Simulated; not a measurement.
# The cost of calculations on I

The system is a periodic cell of composition I. A run at the HSE06 level (1 atom, 1×1×1 k mesh) needed 54 s, on 4 threads of an Arm Neoverse V1.

Cell: 1 atom, edges of 14.000, 14.400 and 14.800 Å, angles of 90°. Single points, run with an electronic-structure code. Settings: a 1×1×1 k mesh; spin-polarised; symmetry off. Each one ran with 4 threads of an Arm Neoverse V1.
- PBE (plane waves to 420 eV with PAW (another set)): 2.0 min; gap 0.15 eV, net moment 1.00 μB
- RPBE (plane waves to 420 eV with PAW (another set)): 95 s; gap 0.25 eV, net moment 1.00 μB
- r²SCAN (plane waves to 500 eV with PAW (another set)): 13 min; gap 0.75 eV, net moment 1.00 μB
- HSE06 (plane waves to 420 eV with PAW (another set)): 54 s; gap 1.60 eV, net moment 1.00 μB
- PBE0 (plane waves to 420 eV with PAW (another set); also fields on a grid): 20 s; gap 2.38 eV, net moment 1.00 μB

No ratio to PBE is drawn for r²SCAN, HSE06 or PBE0, because of different settings or searches for a lower state. From PBE to HSE06 the gap goes from 0.15 to 1.60 eV.

The HSE06 run was launched with `dft run input.yaml --threads 4 --pin off --max-ram 10240MiB --backend cpu --events-out ev --progress --plain --runs-dir out`.

Times are wall-clock times, each measured once on a shared host, where other jobs can slow it. The program was a development build of December 2026, and later builds may differ in speed. With spin, its times can include a search for a lower state. Gaps lie between the cell's highest filled and lowest empty level on the k mesh. Results belong to these settings; their convergence is not shown here.
